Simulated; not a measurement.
# What PBE and CCSD(T) cost for Pb2O4

Pb2O4 has 6 atoms, and is taken here as neutral and with spin multiplicity 1. A run at the CCSD(T)/def2-SVP level (108 basis functions) needed 17 s, on 4 threads of an Arm Neoverse V2, building on an earlier run. Every run below took under a minute.

Neighbour distances: Pb–Pb 3.45 Å, Pb–O 2.11 to 2.54 Å, O–O 1.38 to 1.54 Å. Single points, computed with an electronic-structure code. Settings: no search from other starts; core potential; started from an earlier run. Each one ran with 4 threads of an Arm Neoverse V2.

| Method | Basis | Energy (hartree) | Correlation energy (hartree) | HOMO–LUMO gap (eV) | Wall time | Notes |
| --- | --- | --- | --- | --- | --- | --- |
| PBE-D4 | def2-TZVP (224 functions) | −686.50269 | – | 2.05 | 2.6 s |  |
| revPBE-D4 | def2-TZVP (224 functions) | −686.81225 | – | 2.06 | 2.6 s |  |
| r²SCAN-D4 | def2-TZVP (224 functions) | −686.75297 | – | 2.38 | 6.0 s |  |
| PBE0-D4 | def2-TZVP (224 functions) | −686.38038 | – | 4.03 | 5.5 s |  |
| MP2 | def2-TZVP (224 functions) | −684.86925 | −1.77420 | – | 6.5 s | 12 frozen orbitals |
| RPA@PBE | def2-TZVP (224 functions) | −685.41081 | −2.45386 | – | 8.5 s | 12 frozen orbitals |
| CCSD(T) | def2-SVP (108 functions) | −683.70295 | −1.00388 | – | 17 s | 12 frozen orbitals |

No ratio to PBE-D4/def2-TZVP is drawn for the higher levels, because of different settings or a start from an earlier run.

The CCSD(T)/def2-SVP run was launched with `dft run in.yaml --threads 4 --pin off --events-out ev --progress --plain --max-ram 4787MiB`.

Times are wall-clock times, each measured once on a shared host, where other jobs can slow it. The program was a development build of December 2026, and later builds may differ in speed. The results hold for the settings shown, and need not be converged.
